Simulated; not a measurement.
# Cd3H12Te3 at 7 levels of theory: results, times and hardware

Cd3H12Te3 has 18 atoms, and is taken here as neutral and with spin multiplicity 1. A run at the RPA@PBE/def2-SVP level (231 basis functions) finished in 19 s, on 4 threads of an Arm Neoverse V1, building on an earlier run. Every run below took under a minute.

Neighbour distances: Cd–Te 3.46 Å, Te–H 1.66 Å, Cd–H 1.69 Å. Single points, run with an electronic-structure code. Settings: no search from other starts; core potential; started from an earlier run. Hardware for each run: 4 threads of an Arm Neoverse V1.

| Method | Basis | Energy (hartree) | Correlation energy (hartree) | HOMO–LUMO gap (eV) | Wall time | Notes |
| --- | --- | --- | --- | --- | --- | --- |
| PBE-D4 | def2-SVP (231 functions) | −1314.25939 | – | 3.46 | 4.1 s |  |
| r²SCAN-D4 | def2-TZVP (342 functions) | −1314.93516 | – | 3.75 | 15 s |  |
| HF | def2-TZVP (342 functions) | −1308.41406 | – | 10.18 | 26 s |  |
| PBE0-D4 | def2-SVP (231 functions) | −1314.29866 | – | 5.27 | 9.0 s |  |
| B2PLYP | def2-TZVP (342 functions) | −1313.43358 | – | – | 35 s | 12 frozen orbitals |
| MP2 | def2-SVP (231 functions) | −1309.86263 | −1.60030 | – | 11 s | 12 frozen orbitals |
| RPA@PBE | def2-SVP (231 functions) | −1310.54696 | −2.39590 | – | 19 s | 12 frozen orbitals |

No ratio to PBE-D4/def2-SVP is drawn for the higher levels, because of different settings or a start from an earlier run.

Neighbour distances at the start: Cd–Te 3.10 to 3.11 Å, Te–H 1.61 to 1.62 Å, Cd–H 1.66 Å. Geometry optimisations, run with an electronic-structure code. Settings: def2-SVP (231 functions); no search from other starts; core potential.

| Method | Energy (hartree) | HOMO–LUMO gap (eV) | Dipole (D) | Wall time | Hardware |
| --- | --- | --- | --- | --- | --- |
| r²SCAN-D4 | −1314.77244 | 3.87 | 0.03 | 32 s | 4 threads, Arm Neoverse V2 |
| PBE0-D4 | −1314.29868 | 5.27 | 0.03 | 43 s | 4 threads, Arm Neoverse V1 |

No cost ratio is given, since the runs differ in hardware.

The RPA@PBE/def2-SVP run was launched with `dft run in.yaml --threads 4 --pin off --events-out ev --progress --plain --max-ram 4787MiB`.

Each time is the wall time of a single run on a shared host, where other jobs can slow it. The program was a development build of December 2026, and later builds may differ in speed. Results belong to these settings; their convergence is not shown here.
